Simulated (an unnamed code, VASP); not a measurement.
Timings for Mg3GeAs: PBEsol and r²SCAN

The system is a crystal of composition Mg3GeAs. A run at the r²SCAN level (5 atoms, 8×8×8 k mesh) took 4.1 min in VASP, with 1 MPI rank on an AMD EPYC (Zen 5).

Cell: 5 atoms, space group Pm-3m, edges of 4.919 Å, angles of 90°, 23.80 Å³ per atom. Single points with fields on a grid, computed with VASP 6.6.1. Settings: no spin polarisation.

Method  Basis                       k mesh  Gap (eV)  Pressure (GPa)  Wall time  Hardware
PBEsol  PAW (As, Ge_d, Mg), 600 eV  4×4×4   none      0.1             30 s       1 MPI rank, Intel Xeon Platinum 8481C (Sapphire Rapids)
r²SCAN  PAW (As, Ge_d, Mg), 520 eV  8×8×8   none      −0.1            4.1 min    1 MPI rank, AMD EPYC (Zen 5)

No ratio is drawn from the two times, since the runs differ in hardware and settings. The time of r²SCAN includes a first step with PBE, which took 41 s.

Starting cell: 5 atoms, space group Pm-3m, edges of 4.531 Å, angles of 90°, 18.61 Å³ per atom. Relaxation of cell and atoms, computed with the unnamed code. Settings: plane waves to 500 eV with PAW; a 4×4×4 k mesh; no spin polarisation; r²SCAN. Result: relaxed volume 23.74 Å³/atom, no gap.

Each step of the r²SCAN (VASP) run was launched with:
    mpirun -np 1 vasp_std > vasp.out

Each time is the wall time of a single run on a host shared with other jobs, which makes it rough. The unnamed code was a development build of December 2026. The results hold for the settings shown, and need not be converged.
